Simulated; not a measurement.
# What PBE and CCSD(T) cost for CH6OS

CH6OS (SMILES CO.S) has 9 atoms, and is taken here as neutral and with spin multiplicity 1. A run at the CCSD(T)/def2-TZVPPD level (230 basis functions) finished in 65 s, on 4 threads of an Arm Neoverse V1.

Neighbour distances: C–O 1.41 Å, S–H 1.34 to 1.35 Å, O–H 0.96 Å, C–H 1.09 to 1.10 Å. No bond of normal length joins H2S and CH4O, which come within 2.09 Å. Single points, computed with an electronic-structure code. Each one ran with 4 threads of an Arm Neoverse V1.

| Method | Basis | Energy (hartree) | Correlation energy (hartree) | Wall time | Notes |
| --- | --- | --- | --- | --- | --- |
| BLYP-D4 | def2-TZVPPD (230 functions) | −515.14826 | – | 1.9 s |  |
| PBE-D4 | def2-TZVPPD (230 functions) | −514.87148 | – | 2.6 s |  |
| B97M-V | def2-TZVPPD (230 functions) | −515.05549 | – | 7.0 s |  |
| r²SCAN-D4 | def2-TZVPPD (230 functions) | −515.08824 | – | 4.1 s |  |
| HF | STO-3G (25 functions) | −507.86005 | – | 0.10 s |  |
| B3LYP-D4 | def2-TZVPPD (230 functions) | −515.21705 | – | 2.5 s |  |
| HSE06-D4 | def2-TZVPPD (230 functions) | −514.89830 | – | 2.3 s |  |
| ωB97M-V | def2-TZVPPD (230 functions) | −515.09942 | – | 7.5 s |  |
| B2PLYP | def2-TZVPPD (230 functions) | −514.96554 | – | 4.3 s | 7 frozen orbitals |
| MP2 | def2-QZVPPD (406 functions) | −514.49281 | −0.67102 | 15 s | 7 frozen orbitals |
| CCSD(T) | def2-TZVPPD (230 functions) | −514.49756 | −0.69189 | 65 s | 7 frozen orbitals |

At the same numerical settings on the same kind of machine, HSE06-D4/def2-TZVPPD took about 1.2 times as long as BLYP-D4/def2-TZVPPD, B2PLYP/def2-TZVPPD about 2.3 times and CCSD(T)/def2-TZVPPD about 35 times. No ratio to BLYP-D4/def2-TZVPPD is drawn for some of the others, because of different settings or possibly different loads on the hosts.

The CCSD(T)/def2-TZVPPD run was launched with `dft run in.yaml --threads 4 --pin off --events-out ev --progress --plain --max-ram 9574MiB`.

Times are wall-clock times, each measured once on a shared host, where other jobs can slow it. The program was a development build of December 2026, and later builds may differ in speed. Unless noted, its times include a search for a lower state from other starts. Results belong to these settings; their convergence is not shown here.
